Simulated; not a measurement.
# The cost of calculations on CH4BFMg

CH4BFMg has 8 atoms, and is taken here as neutral and with spin multiplicity 1. A run at the CCSD(T)/def2-TZVPP level (181 basis functions) needed 89 s, on 2 threads of an Arm Neoverse V1. Every run below took under five minutes.

Neighbour distances include: Mg–F 2.13 Å, Mg–C 2.18 Å, Mg–B 2.40 Å, B–F 1.43 Å. Single points, run with an electronic-structure code. Settings: def2-TZVPP (181 functions). Hardware for each run: 2 threads of an Arm Neoverse V1.
- PBE-D4: 2.3 s; energy −365.07429 hartree
- r²SCAN-D4: 5.0 s; energy −365.28511 hartree
- B3LYP-D4: 3.4 s; energy −365.43470 hartree
- PBE0-D4: 3.2 s; energy −365.10680 hartree, HOMO–LUMO gap 6.58 eV
- ωB97M-V: 11 s; energy −365.31980 hartree
- CCSD(T) (4 frozen orbitals): 89 s; energy −364.82817 hartree, correlation energy −0.79074 hartree

On like hardware and at like settings, r²SCAN-D4 took about 2.1 times as long as PBE-D4, ωB97M-V about 4.5 times and CCSD(T) about 39 times.

The CCSD(T) run was launched with `dft run in.yaml --threads 2 --pin off --events-out ev --progress --plain --max-ram 4352MiB`.

Each time is the wall time of a single run on a host shared with other jobs, which makes it rough. The times of the program are those of a development build of December 2026. Unless noted, its times include a search for a lower state from other starts. Results belong to these settings; their convergence is not shown here.
